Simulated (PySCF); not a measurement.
# How long does PBE0 take for C5H15B2N?

C5H15B2N (SMILES BC1CC[BH2-][N+]1(C)C) has 23 atoms, and is taken here as neutral and with spin multiplicity 1. An NMR calculation at the PBE0/pcSseg-1 level (211 basis functions) took 82 s in PySCF, on 1 thread of an Arm Neoverse N1. Every run below took under five minutes.

Neighbour distances include: C–N 1.47 to 1.50 Å, C–C 1.54 to 1.55 Å, B–N 1.65 Å, B–C 1.56 to 1.63 Å. NMR calculations, run with PySCF 2.14.0 (with in-house routines). Settings: pcSseg-1 (211 functions); density fitting. Each run used 1 thread of an Arm Neoverse N1.

| Method | Mean C shielding (ppm) | Mean H shielding (ppm) | HOMO–LUMO gap (eV) | Wall time | Notes |
| --- | --- | --- | --- | --- | --- |
| PBE0 | 142.2 | 28.34 | 5.37 | 82 s | also field gradients |
| WP04 | 129.4 | 28.95 | 4.83 | 78 s |  |

No ratio is drawn from the two times, since the runs differ in settings.

Each time is the wall time of a single run on a shared host, where other jobs can slow it. The results hold for the settings shown, and need not be converged.
